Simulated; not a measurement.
CH7PSSi at 2 levels of theory: results, times and hardware

CH7PSSi (SMILES C[SiH](P)S) has 11 atoms, and is taken here as neutral and with spin multiplicity 1. A geometry optimisation at the PBE0/def2-SVP level (103 basis functions) needed 32 s, on 2 threads of an Arm Neoverse V1. Every run below took under five minutes.

Neighbour distances at the start include: Si–S 2.14 Å, Si–P 2.18 Å, Si–C 1.79 Å, S–H 1.35 Å. Geometry optimisations, run with an electronic-structure code.

Method   Basis                     Energy (hartree)  Dipole (D)  Wall time  Hardware
BLYP-D4  6-31G* (86 functions)     −1071.30458       1.71        2.0 min    1 thread, Intel Xeon at 2.5 GHz (Skylake/Cascade Lake)
PBE0     def2-SVP (103 functions)  −1070.60260       1.45        32 s       2 threads, Arm Neoverse V1

No cost ratio is given, since the runs differ in hardware and settings. A busy host probably lengthened the run of BLYP-D4/6-31G*.

The PBE0/def2-SVP run was launched with:
    dft run input.yaml --threads 2 --pin off --max-ram 3072MiB --backend cpu --events-out ev --progress --plain --runs-dir out

Times are wall-clock times, each measured once on a shared host, where other jobs can slow it. The program was a development build of December 2026, and later builds may differ in speed. Unless noted, its times include a search for a lower state from other starts. The results hold for the settings shown, and need not be converged.
